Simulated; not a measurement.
What PBE and HSE06 cost for CoS2

CoS2 has 3 atoms, and is taken here with a charge of −1 and with spin multiplicity 1. A run at the HSE06-D4/def2-TZVPD level (140 basis functions) needed 4.5 s, on 4 threads of an Arm Neoverse V2, building on an earlier run. Every run below took under ten seconds.

Neighbour distances: Co–S 1.96 Å, S–S 2.01 Å. Single points, computed with an electronic-structure code. Settings: def2-TZVPD (140 functions); no search from other starts; started from an earlier run. Each one ran with 4 threads of an Arm Neoverse V2.

Method     Energy (hartree)  HOMO–LUMO gap (eV)  Wall time  Notes
BLYP-D4    −2179.32508       –                   1.8 s
PBE-D4     −2178.66482       –                   1.5 s      also forces
r²SCAN-D4  −2179.12975       –                   5.5 s
HSE06-D4   −2178.64164       1.64                4.5 s
PBE0-D4    −2178.66054       2.40                3.5 s

No ratio to PBE-D4 is drawn for r²SCAN-D4, HSE06-D4 or PBE0-D4, since the runs differ in settings. The highest filled level lies above zero in at least one run, where the extra charge is then held only by the finite basis.

The HSE06-D4 run was launched with:
    dft run in.yaml --threads 4 --pin off --events-out ev --progress --plain --max-ram 3916MiB

Times are wall-clock times, each measured once on a shared host, where other jobs can slow it. The program was a development build of December 2026, and later builds may differ in speed. The results hold for the settings shown, and need not be converged.
